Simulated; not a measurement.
# The cost of calculations on C6H18Cl3CrN2

C6H18Cl3CrN2 has 30 atoms, and is taken here with a charge of +1 and with spin multiplicity 3, which need not be its ground state. A run at the PBE-QIDH/def2-TZVP level (512 basis functions) finished in 19 s, on one NVIDIA H100 GPU and 2 threads of an AMD EPYC 7R13 (Zen 3), building on an earlier run. Every run below took under a minute.

Neighbour distances: Cr–Cl 2.25 to 2.29 Å, Cr–N 2.18 Å, C–N 1.48 Å, C–H 1.10 to 1.11 Å. Single points, run with an electronic-structure code. Settings: def2-TZVP (512 functions); unrestricted; no search from other starts; density fitting. Hardware for each run: one NVIDIA H100 GPU and 2 threads of an AMD EPYC 7R13 (Zen 3).

| Method | Energy (hartree) | Wall time | Notes |
| --- | --- | --- | --- |
| PBE-D4 | −2772.92077 | 3.5 s | started from an earlier run |
| r²SCAN-D4 | −2773.83650 | 7.0 s | started from an earlier run |
| CAM-B3LYP-D4 | −2774.02996 | 5.5 s | started from an earlier run |
| HSE06-D4 | −2772.99751 | 5.5 s | started from an earlier run |
| PBE0-D4 | −2773.05067 | 7.0 s |  |
| PBE-QIDH | −2772.53779 | 19 s | 28 frozen orbitals; started from an earlier run |

No ratio to PBE-D4 is drawn for the higher levels, because of different settings or a start from an earlier run. ⟨S²⟩ of the unrestricted determinant reaches 2.58, against 2.00 for a pure spin state.

The PBE-QIDH run was launched with `dft run in.yaml --threads 2 --pin off --events-out ev --progress --plain --max-ram 20480MiB --backend cuda --devices 0, --max-vram 18GiB`.

Times are wall-clock times, each measured once on a host shared with other jobs, which makes it rough. Other jobs may have used the GPU too. The times of the program are those of a development build of December 2026. The results hold for the settings shown, and need not be converged.
